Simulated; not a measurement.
# CH7ClSi: results and run times by method

CH7ClSi has 10 atoms, and is taken here as neutral and with spin multiplicity 1. A run at the CCSD(T)/def2-TZVPP level (213 basis functions) took 34 s, on 4 threads of an Arm Neoverse V1. Every run below took under a minute.

Neighbour distances: Si–Cl 2.56 Å, Si–C 2.13 Å, Si–H 1.47 to 1.50 Å, C–H 1.09 to 1.25 Å. The geometry comes from a search for a transition state. Single points, run with an electronic-structure code. Hardware for each run: 4 threads of an Arm Neoverse V1.

| Method | Basis | Energy (hartree) | Correlation energy (hartree) | HOMO–LUMO gap (eV) | Wall time | Notes |
| --- | --- | --- | --- | --- | --- | --- |
| BLYP-D4 | def2-TZVPP (213 functions) | −791.95627 | – | – | 1.7 s |  |
| PBE-D4 | def2-TZVPP (213 functions) | −791.58790 | – | – | 1.5 s |  |
| B97M-V | def2-TZVPP (213 functions) | −791.79045 | – | – | 6.0 s |  |
| r²SCAN-D4 | def2-TZVPP (213 functions) | −791.90361 | – | – | 2.8 s |  |
| HF | STO-3G (30 functions) | −781.50775 | – | – | 0.10 s |  |
| B3LYP-D4 | def2-TZVPP (213 functions) | −792.04132 | – | – | 1.9 s |  |
| PBE0-D4 | def2-TZVPP (213 functions) | −791.66267 | – | 6.84 | 1.9 s |  |
| ωB97M-V | def2-TZVPP (213 functions) | −791.89401 | – | – | 5.5 s |  |
| PBE-QIDH | def2-TZVPP (213 functions) | −791.48270 | – | – | 3.1 s | 11 frozen orbitals |
| MP2 | def2-QZVPP (407 functions) | −790.94502 | −0.59036 | – | 11 s | 11 frozen orbitals |
| RPA@PBE | def2-TZVPP (213 functions) | −791.25860 | −0.97241 | – | 2.8 s | 11 frozen orbitals |
| CCSD(T) | def2-TZVPP (213 functions) | −790.95222 | −0.62222 | – | 34 s | 11 frozen orbitals |

With matching settings and hardware, PBE-QIDH/def2-TZVPP took about 2.1 times as long as PBE-D4/def2-TZVPP, RPA@PBE/def2-TZVPP about 1.9 times and CCSD(T)/def2-TZVPP about 23 times. No ratio to PBE-D4/def2-TZVPP is drawn for MP2/def2-QZVPP, since the runs differ in settings.

The CCSD(T)/def2-TZVPP run was launched with `dft run in.yaml --threads 4 --pin off --events-out ev --progress --plain --max-ram 9574MiB`.

Times are wall-clock times, each measured once on a shared host, where other jobs can slow it. The times of the program are those of a development build of December 2026. Unless noted, its times include a search for a lower state from other starts. The results hold for the settings shown, and need not be converged.
